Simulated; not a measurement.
# How long does CCSD(T) take for AlSiH3SeF?

AlSiH3SeF (SMILES [F][AlH][Se][SiH2]) has 7 atoms, and is taken here as neutral and with spin multiplicity 2. A run at the CCSD(T)/def2-SVP level (97 basis functions) needed 21 s, on 2 threads of an Arm Neoverse V2. Every run below took under a minute.

Neighbour distances include: Si–Se 2.31 Å, Al–Se 2.32 Å, Al–F 1.66 Å, Si–H 1.49 Å. Single points, computed with an electronic-structure code. Settings: unrestricted. Each run used 2 threads of an Arm Neoverse V2.

| Method | Basis | Energy (hartree) | Correlation energy (hartree) | Dipole (D) | Wall time | Notes |
| --- | --- | --- | --- | --- | --- | --- |
| PBE0 | def2-TZVPD (210 functions) | −3034.66104 | – | 1.72 | 13 s | also forces |
| MP2 | def2-TZVPP (205 functions) | −3032.75366 | −0.69849 | – | 7.2 s | 20 frozen orbitals |
| CCSD(T) | def2-SVP (97 functions) | −3032.04336 | −0.60478 | – | 21 s | 20 frozen orbitals |

No ratio to PBE0/def2-TZVPD is drawn for MP2/def2-TZVPP or CCSD(T)/def2-SVP, since the runs differ in settings.

Another geometry was used too. Neighbour distances include: Si–Se 2.30 Å, Al–Se 2.31 Å, Al–F 1.65 Å, Si–H 1.47 Å. Single point, computed with an electronic-structure code. Settings: def2-SVP (97 functions); unrestricted; no search from other starts. r²SCAN-D4 took 2.9 s on 2 threads of an Arm Neoverse V2. Result: energy −3034.56833 hartree.

The CCSD(T)/def2-SVP run was launched with `dft run input.yaml --threads 2 --pin off --max-ram 4350MiB --events-out events.jsonl --progress --plain --runs-dir runs`.

Each time is the wall time of a single run on a shared host, where other jobs can slow it. The program was a development build of December 2026, and later builds may differ in speed. Unless noted, its times include a search for a lower state from other starts. The results hold for the settings shown, and need not be converged.
